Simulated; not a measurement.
# Mg3O2: results and run times by method

The system is a crystal of composition Mg3O2. A run at the r²SCAN level (5 atoms, 12×12×12 k mesh) needed 50 s, on 1 thread of an AMD EPYC (Zen 3). Every run below took under five minutes.

Cell: 5 atoms, space group R-3m, edges of 7.669 Å, angles of 23°, 12.09 Å³ per atom. Single points with forces and stress, computed with an electronic-structure code. Settings: a 12×12×12 k mesh; no spin polarisation. Each one ran with 1 thread of an AMD EPYC (Zen 3).
- PBE (plane waves to 420 eV with PAW; also bands on a path, DOS, Bader charges and populations): 2.2 min; no gap, pressure 0.0 GPa, largest force 0.001 eV/Å
- r²SCAN (plane waves to 500 eV with PAW): 50 s; no gap, pressure −3.7 GPa, largest force 0.193 eV/Å

No cost ratio is given, since the runs differ in settings.

The r²SCAN run was launched with `dft run input.yaml --threads 1 --pin off --max-ram 2560MiB --backend cpu --events-out ev --progress --plain --runs-dir out`.

Each time is the wall time of a single run on a host shared with other jobs, which makes it rough. The program was a development build of December 2026, and later builds may differ in speed. Results belong to these settings; their convergence is not shown here.
